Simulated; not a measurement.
# TaH5O5: results and run times by method

TaH5O5 has 11 atoms, and is taken here with a charge of +1 and with spin multiplicity 2. A run at the CCSD(T)/def2-TZVPP level (281 basis functions) took 52 s, on one NVIDIA H100 GPU and 2 threads of an AMD EPYC 7R13 (Zen 3). Every run below took under a minute.

Neighbour distances: Ta–O 1.89 to 1.94 Å, O–H 0.95 to 0.96 Å. Single points, run with an electronic-structure code. Settings: unrestricted; core potential. Hardware for each run: one NVIDIA H100 GPU and 2 threads of an AMD EPYC 7R13 (Zen 3).

| Method | Basis | Energy (hartree) | Correlation energy (hartree) | Wall time | Notes |
| --- | --- | --- | --- | --- | --- |
| PBE-D4 | def2-TZVPP (281 functions) | −435.89399 | – | 14 s |  |
| r²SCAN-D4 | def2-TZVPP (281 functions) | −436.09544 | – | 22 s |  |
| B3LYP-D4 | def2-TZVPP (281 functions) | −436.25505 | – | 14 s |  |
| PBE0-D4 | def2-TZVPP (281 functions) | −435.80731 | – | 6.0 s |  |
| ωB97M-V | def2-TZVPP (281 functions) | −436.00344 | – | 14 s |  |
| B2PLYP | def2-TZVPP (281 functions) | −435.86659 | – | 9.0 s | 5 frozen orbitals |
| MP2 | def2-QZVPP (516 functions) | −435.42588 | −1.71422 | 34 s | 5 frozen orbitals |
| CCSD(T) | def2-TZVPP (281 functions) | −435.33396 | −1.64057 | 52 s | 5 frozen orbitals |

No ratio to PBE-D4/def2-TZVPP is drawn for the higher levels, because of different settings or searches for a lower state.

The CCSD(T)/def2-TZVPP run was launched with `dft run in.yaml --threads 2 --pin off --events-out ev --progress --plain --max-ram 31744MiB --backend cuda --devices 0, --max-vram 18GiB`.

Each time is the wall time of a single run on a host shared with other jobs, which makes it rough. Other jobs may have used the GPU too. The times of the program are those of a development build of December 2026. Unless noted, its times include a search for a lower state from other starts. Results belong to these settings; their convergence is not shown here.
